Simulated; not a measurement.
# Timings for C16H11NS: HF and r²SCAN

C16H11NS (SMILES c1ccc(-n2c3ccccc3c3sccc32)cc1) has 29 atoms, and is taken here as neutral and with spin multiplicity 1. A run at the r²SCAN-D4/def2-SVP level (311 basis functions) took 2.9 s, on 8 threads of an Intel Xeon 6975P-C (Granite Rapids).

Neighbour distances: C–S 1.72 to 1.73 Å, C–N 1.38 to 1.40 Å, C–C 1.36 to 1.42 Å, C–H 1.07 to 1.08 Å. Single points, run with an electronic-structure code. Hardware for each run: 8 threads of an Intel Xeon 6975P-C (Granite Rapids).

| Method | Basis | Energy (hartree) | HOMO–LUMO gap (eV) | Wall time | Notes |
| --- | --- | --- | --- | --- | --- |
| r²SCAN-D4 | def2-SVP (311 functions) | −1068.27069 | 3.53 | 2.9 s | no search from other starts |
| HF | STO-3G (105 functions) | −1051.78278 | – | 0.74 s |  |

No cost ratio is given, since the runs differ in settings.

The r²SCAN-D4/def2-SVP run was launched with `dft run input.yaml --threads 8 --pin off --max-ram 20880MiB --events-out events.jsonl --progress --plain --runs-dir runs`.

Each time is the wall time of a single run on a host shared with other jobs, which makes it rough. The program was a development build of December 2026, and later builds may differ in speed. Unless noted, its times include a search for a lower state from other starts. Results belong to these settings; their convergence is not shown here.
